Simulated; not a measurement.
# How long does r²SCAN take for C4H4Li?

C4H4Li (SMILES [CH2][C][C]1[Li][CH2]1) has 9 atoms, and is taken here as neutral and with spin multiplicity 2. A run at the r²SCAN-D4/def2-SVP level (85 basis functions) needed 2.3 s, on 2 threads of an Intel Xeon at 2.7 GHz.

Neighbour distances: C–C 1.24 to 1.39 Å, Li–C 2.02 to 2.27 Å, C–H 1.08 to 1.09 Å. Single points, computed with an electronic-structure code. Settings: unrestricted. Each one ran with 2 threads of an Intel Xeon at 2.7 GHz.

| Method | Basis | Energy (hartree) | Wall time | Notes |
| --- | --- | --- | --- | --- |
| r²SCAN-D4 | def2-SVP (85 functions) | −162.02228 | 2.3 s | no search from other starts |
| HF | STO-3G (29 functions) | −159.12632 | 0.73 s |  |

No cost ratio is given, since the runs differ in settings. ⟨S²⟩ of the unrestricted determinant reaches 1.23, against 0.75 for a pure spin state.

The r²SCAN-D4/def2-SVP run was launched with `dft run input.yaml --threads 2 --pin off --max-ram 4350MiB --events-out events.jsonl --progress --plain --runs-dir runs`.

Each time is the wall time of a single run on a shared host, where other jobs can slow it. The times of the program are those of a development build of December 2026. Unless noted, its times include a search for a lower state from other starts. The results hold for the settings shown, and need not be converged.
